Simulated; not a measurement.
Timings for C5H11GaN2: PBE, RPA@PBE and more

C5H11GaN2 has 19 atoms, and is taken here as neutral and with spin multiplicity 1. A run at the RPA@PBE/def2-TZVP level (331 basis functions) took 21 s, on 4 threads of an Arm Neoverse V1, building on an earlier run.

Neighbour distances include: Ga–N 1.99 Å, Ga–C 1.98 Å, C–N 1.32 Å, C–C 1.40 Å. Single points, computed with an electronic-structure code. Settings: no search from other starts. Each run used 4 threads of an Arm Neoverse V1.

Method     Basis                      Energy (hartree)  Correlation energy (hartree)  HOMO–LUMO gap (eV)  Dipole (D)  Wall time  Notes
PBE-D4     def2-TZVP (331 functions)  −2231.00385       –                             2.84                2.07        7.5 s      started from an earlier run; also forces
revPBE-D4  def2-TZVP (331 functions)  −2231.49706       –                             2.86                –           6.5 s      started from an earlier run
r²SCAN-D4  def2-TZVP (331 functions)  −2231.49472       –                             3.15                –           13 s       started from an earlier run
HF         STO-3G (64 functions)      −2201.84369       –                             11.00               –           0.45 s
HSE06-D4   def2-TZVP (331 functions)  −2231.05189       –                             3.96                –           13 s       started from an earlier run
PBE0-D4    def2-TZVP (331 functions)  −2231.07086       –                             4.73                –           12 s       started from an earlier run
B2PLYP     def2-TZVP (331 functions)  −2231.03510       –                             –                   –           20 s       16 frozen orbitals; started from an earlier run
MP2        def2-TZVP (331 functions)  −2229.50095       −1.45283                      –                   –           13 s       16 frozen orbitals; started from an earlier run
RPA@PBE    def2-TZVP (331 functions)  −2230.27242       −2.32568                      –                   –           21 s       16 frozen orbitals; started from an earlier run

No ratio to PBE-D4/def2-TZVP is drawn for the higher levels, since the runs differ in settings.

The RPA@PBE/def2-TZVP run was launched with:
    dft run in.yaml --threads 4 --pin off --events-out ev --progress --plain --max-ram 4787MiB

Each time is the wall time of a single run on a host shared with other jobs, which makes it rough. The times of the program are those of a development build of December 2026. Results belong to these settings; their convergence is not shown here.
